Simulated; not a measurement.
# What HF and r²SCAN cost for C3H7GeNS

C3H7GeNS (SMILES N=CC=[CH][GeH2][SH]) has 13 atoms, and is taken here as neutral and with spin multiplicity 1. A run at the r²SCAN-D4/def2-SVP level (141 basis functions) needed 3.6 s, on 2 threads of an Intel Xeon at 2.7 GHz. Every run below took under ten seconds.

Neighbour distances include: Ge–S 2.22 Å, Ge–C 1.97 Å, C–N 1.26 Å, C–C 1.33 to 1.45 Å. Single points, run with an electronic-structure code. Each run used 2 threads of an Intel Xeon at 2.7 GHz.

| Method | Basis | Energy (hartree) | Wall time | Notes |
| --- | --- | --- | --- | --- |
| r²SCAN-D4 | def2-SVP (141 functions) | −2647.80802 | 3.6 s | no search from other starts |
| HF | STO-3G (54 functions) | −2614.91338 | 0.63 s |  |

No cost ratio is given, since the runs differ in settings.

The r²SCAN-D4/def2-SVP run was launched with `dft run input.yaml --threads 2 --pin off --max-ram 5220MiB --events-out events.jsonl --progress --plain --runs-dir runs`.

Times are wall-clock times, each measured once on a host shared with other jobs, which makes it rough. The program was a development build of December 2026, and later builds may differ in speed. Unless noted, its times include a search for a lower state from other starts. The results hold for the settings shown, and need not be converged.
